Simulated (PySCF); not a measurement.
Timings for DyNH3F3: BLYP and r²SCAN

DyNH3F3 has 8 atoms, and is taken here with a charge of +1 and with spin multiplicity 1. A run at the r²SCAN level (101 basis functions) needed 52 s in PySCF, on 2 threads of an Intel Xeon at 2.5 GHz (Skylake/Cascade Lake), building on an earlier run. Every run below took under a minute.

Neighbour distances: Dy–F 1.91 Å, Dy–N 2.36 Å, N–H 1.03 Å. Single points with forces, run with PySCF 2.14.0. Settings: Dy lcecp-2-SVP with ECP54, F def2-SVP, N def2-SVP, H def2-SVP (101 functions); density fitting; 8 f electrons in the core, outside the multiplicity; started from an earlier run. Each one ran with 2 threads of an Intel Xeon at 2.5 GHz (Skylake/Cascade Lake).

Method  Energy (hartree)  HOMO–LUMO gap (eV)  Wall time
BLYP    −399.79950        6.95                42 s
r²SCAN  −399.72711        7.57                52 s

No ratio is drawn from the two times, because of a start from an earlier run.

The r²SCAN run was launched with:
    OMP_NUM_THREADS=2 python run.py

Each time is the wall time of a single run on a host shared with other jobs, which makes it rough. Results belong to these settings; their convergence is not shown here.
